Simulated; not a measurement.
CH4OSi: results and run times by method

CH4OSi has 7 atoms, and is taken here as neutral and with spin multiplicity 1. A run at the r²SCAN-D4/def2-SVP level (66 basis functions) finished in 0.68 s, on 1 thread of an Intel Xeon 6975P-C (Granite Rapids). Every run below took under ten seconds.

Neighbour distances: Si–C 1.76 Å, O–H 0.96 Å, C–H 1.08 Å. No bond of normal length joins CH2Si and H2O, which come within 2.34 Å. Single points, computed with an electronic-structure code. Each run used 1 thread of an Intel Xeon 6975P-C (Granite Rapids).

Method     Basis                    Energy (hartree)  Wall time  Notes
r²SCAN-D4  def2-SVP (66 functions)  −404.87127        0.68 s     no search from other starts
HF         STO-3G (23 functions)    −399.00465        0.08 s

No ratio is drawn from the two times, since the runs differ in settings.

The r²SCAN-D4/def2-SVP run was launched with:
    dft run input.yaml --threads 1 --pin off --max-ram 2610MiB --events-out events.jsonl --progress --plain --runs-dir runs

Each time is the wall time of a single run on a host shared with other jobs, which makes it rough. The times of the program are those of a development build of December 2026. Unless noted, its times include a search for a lower state from other starts. Results belong to these settings; their convergence is not shown here.
